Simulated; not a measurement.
# The cost of calculations on AlSi2NH4

AlSi2NH4 has 8 atoms, and is taken here as neutral and with spin multiplicity 1. A run at the r²SCAN-D4/def2-SVP level (88 basis functions) took 1.5 s, on 1 thread of an Intel Xeon 6975P-C (Granite Rapids). Every run below took under ten seconds.

Neighbour distances include: Si–Si 2.35 Å, Al–Si 2.78 Å, Si–N 1.70 to 1.74 Å, Al–N 1.89 Å. Single points, run with an electronic-structure code. Hardware for each run: 1 thread of an Intel Xeon 6975P-C (Granite Rapids).

| Method | Basis | Energy (hartree) | HOMO–LUMO gap (eV) | Wall time | Notes |
| --- | --- | --- | --- | --- | --- |
| r²SCAN-D4 | def2-SVP (88 functions) | −878.09227 | 2.64 | 1.5 s | no search from other starts |
| HF | STO-3G (36 functions) | −866.19045 | – | 0.16 s |  |

No cost ratio is given, since the runs differ in settings.

The r²SCAN-D4/def2-SVP run was launched with `dft run input.yaml --threads 1 --pin off --max-ram 2610MiB --events-out events.jsonl --progress --plain --runs-dir runs`.

Each time is the wall time of a single run on a shared host, where other jobs can slow it. The times of the program are those of a development build of December 2026. Unless noted, its times include a search for a lower state from other starts. The results hold for the settings shown, and need not be converged.
